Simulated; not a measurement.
# The cost of calculations on BGeSiH2Br

BGeSiH2Br (SMILES Br[Si]1=[GeH][BH]1) has 6 atoms, and is taken here as neutral and with spin multiplicity 1. A run at the CCSD(T)/def2-SVP level (106 basis functions) needed 6.6 s, on 2 threads of an Intel Xeon Platinum 8375C (Ice Lake). Every run below took under ten seconds.

Neighbour distances include: Si–Br 2.22 Å, Ge–Si 2.18 Å, B–Ge 2.01 Å, B–Si 1.91 Å. Single points, run with an electronic-structure code. Each one ran with 2 threads of an Intel Xeon Platinum 8375C (Ice Lake).

| Method | Basis | Energy (hartree) | Correlation energy (hartree) | Wall time | Notes |
| --- | --- | --- | --- | --- | --- |
| MP2 | def2-TZVPP (197 functions) | −4963.26831 | −0.73723 | 4.2 s | 24 frozen orbitals |
| CCSD(T) | def2-SVP (106 functions) | −4962.49386 | −0.67207 | 6.6 s | 24 frozen orbitals |

No ratio is drawn from the two times, since the runs differ in settings.

The CCSD(T)/def2-SVP run was launched with `dft run input.yaml --threads 2 --pin off --max-ram 4350MiB --events-out events.jsonl --progress --plain --runs-dir runs`.

Each time is the wall time of a single run on a shared host, where other jobs can slow it. The times of the program are those of a development build of December 2026. Unless noted, its times include a search for a lower state from other starts. The results hold for the settings shown, and need not be converged.
